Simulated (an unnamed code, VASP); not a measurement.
# MgSiSb2 at 5 levels of theory: results, times and hardware

The system is a crystal of composition MgSiSb2. A run at the HSE06 level (8 atoms, 4×4×4 k mesh) took 5.7 min in the unnamed code, on 4 threads of an Arm Neoverse V1.

Cell: 8 atoms, space group I-42d, edges of 7.449 Å, angles of 129.2°, 129.2° and 74.7°, 30.21 Å³ per atom. Single points with forces, stress and bands on a path, computed with the unnamed code. Settings: no spin polarisation. Each one ran with 4 threads of an Arm Neoverse V1.
- PBE (plane waves to 420 eV with PAW; 6×6×6 mesh; also fields on a grid): 26 s; gap 0.97 eV, pressure 1.1 GPa, largest force 0.065 eV/Å
- r²SCAN (plane waves to 500 eV with PAW; 6×6×6 mesh): 28 s; gap 1.21 eV, pressure 0.0 GPa, largest force 0.001 eV/Å
- HSE06 (plane waves to 420 eV with PAW; 4×4×4 mesh; also fields on a grid): 5.7 min; gap 1.50 eV, pressure −0.3 GPa, largest force 0.061 eV/Å
- PBE0 (plane waves to 420 eV with PAW; 4×4×4 mesh; also fields on a grid): 5.6 min; gap 2.12 eV, pressure −0.4 GPa, largest force 0.073 eV/Å

No ratio to PBE is drawn for r²SCAN, HSE06 or PBE0, since the runs differ in settings.

Starting cell: 8 atoms, space group I-42d, edges of 7.404 Å, angles of 129°, 129° and 75°, 29.84 Å³ per atom. Relaxation of cell and atoms, computed with VASP 6.6.1. Settings: plane waves to 660 eV with PAW (Mg, Sb, Si); a 6×6×6 k mesh; no spin polarisation; r²SCAN+rVV10. Result: relaxed volume 30.02 Å³/atom, gap 1.14 eV.

r²SCAN+rVV10 includes a first relaxation with PBE.

The HSE06 run was launched with `dft run input.yaml --threads 4 --pin off --max-ram 5529MiB --backend cpu --events-out ev --progress --plain --runs-dir out`.

Times are wall-clock times, each measured once on a shared host, where other jobs can slow it. The times of the unnamed code are those of a development build of December 2026. Gaps are read on the k mesh, which can miss the band edges. Results belong to these settings; their convergence is not shown here.
